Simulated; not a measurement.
# C4H4BrF: results and run times by method

C4H4BrF (SMILES CC1(F)C=C1Br) has 10 atoms, and is taken here as neutral and with spin multiplicity 1. A run at the r²SCAN-D4/def2-SVP level (122 basis functions) finished in 2.3 s, on 2 threads of an Intel Xeon at 2.7 GHz.

Neighbour distances: C–Br 1.85 Å, C–F 1.39 Å, C–C 1.31 to 1.50 Å, C–H 1.06 to 1.09 Å. Single points, computed with an electronic-structure code. Hardware for each run: 2 threads of an Intel Xeon at 2.7 GHz.

| Method | Basis | Energy (hartree) | Wall time | Notes |
| --- | --- | --- | --- | --- |
| r²SCAN-D4 | def2-SVP (122 functions) | −2828.09694 | 2.3 s | no search from other starts |
| HF | STO-3G (47 functions) | −2794.54625 | 0.47 s |  |

No ratio is drawn from the two times, since the runs differ in settings.

The r²SCAN-D4/def2-SVP run was launched with `dft run input.yaml --threads 2 --pin off --max-ram 4350MiB --events-out events.jsonl --progress --plain --runs-dir runs`.

Times are wall-clock times, each measured once on a host shared with other jobs, which makes it rough. The times of the program are those of a development build of December 2026. Unless noted, its times include a search for a lower state from other starts. The results hold for the settings shown, and need not be converged.
